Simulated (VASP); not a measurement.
# The cost of calculations on Ni14GeSi16

The system is a supercell of composition Ni14GeSi16. A run at the r²SCAN level (31 atoms, 3×2×3 k mesh) needed 1.9 h in VASP, with 1 MPI rank on an Intel Xeon.

Cell: 31 atoms, edges of 8.324 Å, angles of 103.8°, 131.8° and 95.5°, 12.61 Å³ per atom. Single points with forces and stress, computed with VASP 6.6.1. Settings: a 3×2×3 k mesh; no spin polarisation. Each one ran with 1 MPI rank on an Intel Xeon.
- PBE (plane waves to 520 eV with PAW (Ge_d, Ni, Si)): 28 min; no gap, pressure 3.4 GPa, largest force 0.019 eV/Å
- PBEsol (plane waves to 520 eV with PAW (Ge_d, Ni, Si)): 27 min; no gap, pressure −2.1 GPa, largest force 0.112 eV/Å
- r²SCAN (plane waves to 580 eV with PAW (Ge_d, Ni, Si)): 1.9 h; no gap, pressure −1.3 GPa, largest force 0.296 eV/Å

No ratio to PBE is drawn for r²SCAN, since the runs differ in settings. The time of r²SCAN includes a first step with PBE, which took 34 min.

Each step of the r²SCAN run was launched with `mpirun -np 1 vasp_std > vasp.out`.

Times are wall-clock times, each measured once on a shared host, where other jobs can slow it. The results hold for the settings shown, and need not be converged.
